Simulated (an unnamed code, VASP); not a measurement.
# HfSi23O48 at 2 levels of theory: results, times and hardware

The system is a supercell of composition HfSi23O48. A relaxation of the atoms at the HSE06 level (72 atoms, 1×1×1 shifted k mesh) finished in 26 s in the unnamed code, on one NVIDIA GB200 GPU and 8 threads of an Arm Neoverse V2.

Starting cell: 72 atoms, edges of 9.902, 9.902 and 10.886 Å, angles of 90°, 90° and 120°, 12.84 Å³ per atom. Relaxation of the atoms, computed with the unnamed code. Further output: populations and analysis of states. Settings: plane waves to 420 eV with PAW; a 1×1×1 shifted k mesh; no spin polarisation; symmetry off. HSE06 took 26 s on one NVIDIA GB200 GPU and 8 threads of an Arm Neoverse V2. Result: gap 8.53 eV.

The cell is the same as at the start above. Single point with forces and stress, computed with VASP 6.6.1. Settings: plane waves to 520 eV with PAW (Hf_pv, O, Si); a 1×1×1 shifted k mesh; no spin polarisation; symmetry off. PBEsol result: gap 6.49 eV, pressure 1.2 GPa, largest force 0.220 eV/Å.

The HSE06 run was launched with `dft run in.yaml --threads 8 --pin off --max-ram 118750MiB --runs-dir r --events-out ev --progress --plain --backend cuda --devices 0, --max-vram 170GiB`.

Times are wall-clock times, each measured once on a shared host, where other jobs can slow it. Other jobs may have used the GPU too. The unnamed code was a development build of December 2026, and later builds may differ in speed. Gaps lie between the cell's highest filled and lowest empty level on the k mesh. The 1×1×1 mesh is coarse, and a denser one would cost more. The results hold for the settings shown, and need not be converged.
